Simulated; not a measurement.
# Si4NH10Cl at 3 levels of theory: results, times and hardware

Si4NH10Cl (SMILES [SiH3]N([SiH3])[SiH2][SiH2]Cl) has 16 atoms, and is taken here as neutral and with spin multiplicity 1. A run at the CCSD(T)/def2-SVP level (154 basis functions) took 23 s, on 4 threads of an Arm Neoverse V2.

Neighbour distances: Si–Cl 2.09 Å, Si–Si 2.35 Å, Si–N 1.76 Å, Si–H 1.49 to 1.50 Å. Single points, computed with an electronic-structure code. Each one ran with 4 threads of an Arm Neoverse V2.

| Method | Basis | Energy (hartree) | Correlation energy (hartree) | Wall time | Notes |
| --- | --- | --- | --- | --- | --- |
| MP2 | def2-TZVPP (381 functions) | −1676.60208 | −0.89777 | 13 s | 26 frozen orbitals |
| CCSD(T) | def2-SVP (154 functions) | −1675.87277 | −0.81242 | 23 s | 26 frozen orbitals |

No ratio is drawn from the two times, since the runs differ in settings.

Another geometry was used too. Neighbour distances: Si–Cl 2.03 Å, Si–Si 2.31 Å, Si–N 1.74 to 1.75 Å, Si–H 1.46 to 1.47 Å. Single point, run with an electronic-structure code. Settings: def2-SVP (154 functions); no search from other starts. r²SCAN-D4 took 2.6 s on 4 threads of an Arm Neoverse V2. Result: energy −1678.30484 hartree.

The CCSD(T)/def2-SVP run was launched with `dft run input.yaml --threads 4 --pin off --max-ram 7830MiB --events-out events.jsonl --progress --plain --runs-dir runs`.

Times are wall-clock times, each measured once on a host shared with other jobs, which makes it rough. The program was a development build of December 2026, and later builds may differ in speed. Unless noted, its times include a search for a lower state from other starts. The results hold for the settings shown, and need not be converged.
